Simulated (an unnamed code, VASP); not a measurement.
# The cost of calculations on Al15BP16

The system is a supercell of composition Al15BP16. A run at the HSE06 level (32 atoms, 2×2×2 k mesh) needed 2.2 min in VASP, on one NVIDIA H100 GPU and 1 MPI rank on an AMD EPYC 7R13 (Zen 3).

Cell: 32 atoms, edges of 9.441 Å, angles of 109.5°, 20.25 Å³ per atom. Single point with forces and stress, run with VASP 6.6.1. Settings: plane waves to 420 eV with PAW (Al, B, P); a 2×2×2 k mesh; no spin polarisation. HSE06 (PRECFOCK = Fast) took 2.2 min on one NVIDIA H100 GPU and 1 MPI rank on an AMD EPYC 7R13 (Zen 3). Result: gap 2.21 eV, pressure −2.0 GPa, largest force 0.091 eV/Å.

The time of HSE06 includes a first step with PBE, which took 24 s.

Another structure of this composition, at the start: 32 atoms, edges of 9.539 Å, angles of 109.5°, 20.88 Å³ per atom. Relaxation of the atoms, computed with the unnamed code. Further output: fields on a grid. Settings: plane waves to 420 eV with PAW; a 2×2×2 shifted k mesh; no spin polarisation; PBE. Result: gap 2.30 eV.

Each step of the HSE06 run was launched with `mpirun -np 1 vasp_std > vasp.out`.

Each time is the wall time of a single run on a shared host, where other jobs can slow it. The unnamed code was a development build of December 2026. Gaps lie between the cell's highest filled and lowest empty level on the k mesh. Results belong to these settings; their convergence is not shown here.
